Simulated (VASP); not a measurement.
# What LDA and r²SCAN cost for SF6

The system is a periodic cell of composition SF6. A run at the r²SCAN level (21 atoms, 4×4×5 k mesh) took 23 min in VASP, with 1 MPI rank on an AMD EPYC 7R13 (Zen 3).

Cell: 21 atoms, space group P-3m1, edges of 8.105, 8.105 and 4.613 Å, angles of 90°, 90° and 120°, 12.50 Å³ per atom. Single points with forces, stress and field gradients, computed with VASP 6.6.1. Settings: a 4×4×5 k mesh; no spin polarisation. Hardware for each run: 1 MPI rank on an AMD EPYC 7R13 (Zen 3).

| Method | Basis | Gap (eV) | Pressure (GPa) | Largest force (eV/Å) | Wall time |
| --- | --- | --- | --- | --- | --- |
| LDA | PAW (F, S), 520 eV | 6.17 | −2.3 | 0.199 | 4.2 min |
| r²SCAN | PAW (F, S), 580 eV | 7.17 | −0.1 | 0.024 | 23 min |

No ratio is drawn from the two times, since the runs differ in settings. The time of r²SCAN includes a first step with PBE, which took 5.1 min. A busy host probably lengthened the run of r²SCAN.

Each step of the r²SCAN run was launched with `mpirun -np 1 vasp_std > vasp.out`.

Each time is the wall time of a single run on a shared host, where other jobs can slow it. Gaps are read on the k mesh, which can miss the band edges. The results hold for the settings shown, and need not be converged.
